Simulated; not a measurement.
# Si2H4TeF2: results and run times by method

Si2H4TeF2 (SMILES F[Si](F)([SiH3])[TeH]) has 9 atoms, and is taken here as neutral and with spin multiplicity 1. A run at the CCSD(T)/def2-TZVPP level (252 basis functions) took 5.2 min, on 4 threads of an Arm Neoverse V1. Every run below took under ten minutes.

Neighbour distances include: Si–Te 2.48 Å, Si–Si 2.34 Å, Si–F 1.59 Å, Te–H 1.66 Å. Single points, run with an electronic-structure code. Settings: core potential. Each one ran with 4 threads of an Arm Neoverse V1.

| Method | Basis | Energy (hartree) | Correlation energy (hartree) | HOMO–LUMO gap (eV) | Dipole (D) | Wall time | Notes |
| --- | --- | --- | --- | --- | --- | --- | --- |
| BLYP-D4 | def2-TZVPP (252 functions) | −1049.30198 | – | 3.87 | – | 2.5 s |  |
| revPBE-D4 | def2-TZVPP (252 functions) | −1049.23262 | – | 3.94 | – | 2.5 s |  |
| B97M-V | def2-TZVPP (252 functions) | −1049.13144 | – | 4.27 | – | 11 s |  |
| r²SCAN-D4 | def2-TZVPP (252 functions) | −1049.33562 | – | 4.35 | 1.61 | 6.0 s | also forces |
| BHLYP-D4 | def2-TZVPP (252 functions) | −1049.24712 | – | 7.49 | – | 4.2 s |  |
| HSE06-D4 | def2-TZVPP (252 functions) | −1048.92029 | – | 4.98 | – | 4.6 s |  |
| PBE0-D4 | def2-TZVPP (252 functions) | −1048.94378 | – | 5.74 | – | 4.3 s |  |
| PBE-QIDH | def2-TZVPP (252 functions) | −1048.58152 | – | – | – | 7.5 s | 16 frozen orbitals |
| MP2 | def2-QZVPP (456 functions) | −1047.80379 | −1.43310 | – | – | 25 s | 16 frozen orbitals |
| RPA@PBE | def2-TZVPP (252 functions) | −1048.05868 | −1.79395 | – | – | 7.5 s | 16 frozen orbitals |
| CCSD(T) | def2-TZVPP (252 functions) | −1047.58992 | −1.24907 | – | – | 5.2 min | 16 frozen orbitals |

On like hardware and at like settings, PBE-QIDH/def2-TZVPP took about 3.0 times as long as BLYP-D4/def2-TZVPP, RPA@PBE/def2-TZVPP about 3.0 times and CCSD(T)/def2-TZVPP about 120 times. No ratio to BLYP-D4/def2-TZVPP is drawn for r²SCAN-D4/def2-TZVPP or MP2/def2-QZVPP, since the runs differ in settings.

The CCSD(T)/def2-TZVPP run was launched with `dft run in.yaml --threads 4 --pin off --events-out ev --progress --plain --max-ram 10444MiB`.

Each time is the wall time of a single run on a host shared with other jobs, which makes it rough. The times of the program are those of a development build of December 2026. Unless noted, its times include a search for a lower state from other starts. Results belong to these settings; their convergence is not shown here.
